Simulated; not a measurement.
# CH6MgSi at 4 levels of theory: results, times and hardware

CH6MgSi has 9 atoms, and is taken here with a charge of +1 and with spin multiplicity 2. A run at the CCSD(T)/def2-TZVPP level (189 basis functions) took 7.7 min, on 4 threads of an Arm Neoverse V1, building on an earlier run. Every run below took under ten minutes.

Neighbour distances: Mg–Si 2.58 Å, Mg–C 2.08 Å, Si–H 1.50 Å, C–H 1.10 Å. Single points, run with an electronic-structure code. Settings: unrestricted; no search from other starts; started from an earlier run. Each run used 4 threads of an Arm Neoverse V1.
- PBE-D4 (def2-TZVP, 136 functions): 1.6 s; energy −530.64777 hartree
- r²SCAN-D4 (def2-TZVP, 136 functions): 3.8 s; energy −530.89992 hartree
- PBE0-D4 (def2-TZVP, 136 functions): 1.9 s; energy −530.69966 hartree
- CCSD(T) (def2-TZVPP, 189 functions; 7 frozen orbitals): 7.7 min; energy −530.17237 hartree, correlation energy −0.55022 hartree

No ratio to PBE-D4/def2-TZVP is drawn for r²SCAN-D4/def2-TZVP, PBE0-D4/def2-TZVP or CCSD(T)/def2-TZVPP, because of different settings or a start from an earlier run.

The CCSD(T)/def2-TZVPP run was launched with `dft run in.yaml --threads 4 --pin off --events-out ev --progress --plain --max-ram 3916MiB`.

Times are wall-clock times, each measured once on a host shared with other jobs, which makes it rough. The program was a development build of December 2026, and later builds may differ in speed. The results hold for the settings shown, and need not be converged.
